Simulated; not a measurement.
How long does r²SCAN take for CH3AlFSi?

CH3AlFSi (SMILES [F][AlH][C]=[SiH2]) has 7 atoms, and is taken here as neutral and with spin multiplicity 2. A run at the r²SCAN-D4/def2-SVP level (79 basis functions) took 4.5 s, on 1 thread of an Intel Xeon Platinum 8259CL (Cascade Lake). Every run below took under ten seconds.

Neighbour distances include: Al–F 1.66 Å, Si–C 1.75 Å, Al–C 1.92 Å, Si–H 1.46 Å. Single points, computed with an electronic-structure code. Settings: unrestricted. Each one ran with 1 thread of an Intel Xeon Platinum 8259CL (Cascade Lake).

Method     Basis                    Energy (hartree)  Wall time  Notes
r²SCAN-D4  def2-SVP (79 functions)  −671.23074        4.5 s      no search from other starts
HF         STO-3G (31 functions)    −661.71975        0.73 s

No cost ratio is given, since the runs differ in settings. ⟨S²⟩ of the unrestricted determinant reaches 1.48, against 0.75 for a pure spin state.

The r²SCAN-D4/def2-SVP run was launched with:
    dft run input.yaml --threads 1 --pin off --max-ram 2610MiB --events-out events.jsonl --progress --plain --runs-dir runs

Each time is the wall time of a single run on a shared host, where other jobs can slow it. The times of the program are those of a development build of December 2026. Unless noted, its times include a search for a lower state from other starts. Results belong to these settings; their convergence is not shown here.
